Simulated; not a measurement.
# How long does CCSD(T) take for C4H5F3O2?

C4H5F3O2 (SMILES COC1OC1C(F)(F)F) has 14 atoms, and is taken here as neutral and with spin multiplicity 1. A run at the CCSD(T)/def2-SVP level (151 basis functions) needed 4.8 min, on 2 threads of an AMD EPYC (Zen 3). Every run below took under ten minutes.

Neighbour distances: C–F 1.33 to 1.35 Å, C–O 1.36 to 1.42 Å, C–C 1.46 to 1.52 Å, C–H 1.10 to 1.11 Å. Single points, computed with an electronic-structure code. Each one ran with 2 threads of an AMD EPYC (Zen 3).

| Method | Basis | Energy (hartree) | Correlation energy (hartree) | Wall time | Notes |
| --- | --- | --- | --- | --- | --- |
| MP2 | def2-TZVPP (349 functions) | −604.49171 | −1.86038 | 65 s | 9 frozen orbitals |
| CCSD(T) | def2-SVP (151 functions) | −603.43204 | −1.53163 | 4.8 min | 9 frozen orbitals |

No ratio is drawn from the two times, since the runs differ in settings.

Another geometry was used too. Neighbour distances: C–F 1.33 to 1.34 Å, C–O 1.36 to 1.42 Å, C–C 1.47 to 1.52 Å, C–H 1.09 Å. Single point, run with an electronic-structure code. Settings: def2-SVP (151 functions); no search from other starts. r²SCAN-D4 took 6.9 s on 2 threads of an AMD EPYC (Zen 3). Result: energy −604.61797 hartree, HOMO–LUMO gap 8.17 eV.

The CCSD(T)/def2-SVP run was launched with `dft run input.yaml --threads 2 --pin off --max-ram 5220MiB --events-out events.jsonl --progress --plain --runs-dir runs`.

Times are wall-clock times, each measured once on a shared host, where other jobs can slow it. The times of the program are those of a development build of December 2026. Unless noted, its times include a search for a lower state from other starts. The results hold for the settings shown, and need not be converged.
